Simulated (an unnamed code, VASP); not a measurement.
# Ca3Mg3O6 at 3 levels of theory: results, times and hardware

The system is an interface cell of composition Ca3Mg3O6.

Cell: 12 atoms, edges of 3.371, 3.371 and 13.120 Å, angles of 90°. Single points with forces, populations and analysis of states, run with the unnamed code. Settings: a 4×4×1 k mesh; no spin polarisation. Each one ran with one NVIDIA GB300 GPU and 8 threads of an Arm Neoverse V2.

| Method | Basis | Gap (eV) | Largest force (eV/Å) |
| --- | --- | --- | --- |
| r²SCAN | PAW, 500 eV | 4.25 | 0.139 |
| HSE06 | PAW, 420 eV | 5.04 | 0.132 |

The cell is the same as above. Single points with forces and stress, computed with VASP 6.6.1. Settings: no spin polarisation.

| Method | Basis | k mesh | Gap (eV) | Largest force (eV/Å) | Wall time | Hardware | Notes |
| --- | --- | --- | --- | --- | --- | --- | --- |
| PBEsol | PAW (Ca_sv, Mg, O), 520 eV | 6×6×1 | 3.42 | 0.053 | 3.0 min | 1 MPI rank, AMD EPYC (Zen 3) | also fields on a grid |
| r²SCAN | PAW (Ca_sv, Mg, O), 580 eV | 4×4×1 | 4.24 | 0.243 | 8.0 min | 1 MPI rank, AMD EPYC (Zen 3) |  |
| HSE06 | PAW (Ca_sv, Mg, O), 520 eV | 4×4×1 | 5.00 | 0.179 | 26 min | 1 MPI rank, Intel Xeon | PRECFOCK = Fast; also fields on a grid |

No ratio to PBEsol is drawn for r²SCAN or HSE06, since the runs differ in hardware or settings. The times of r²SCAN and HSE06 include a first step with PBE, which took 2.0 min and 49 s.

Each step of the HSE06 (VASP) run was launched with `mpirun -np 1 vasp_std > vasp.out`.

Times are wall-clock times, each measured once on a shared host, where other jobs can slow it. The unnamed code was a development build of December 2026. Gaps lie between the cell's highest filled and lowest empty level on the k mesh. Results belong to these settings; their convergence is not shown here.
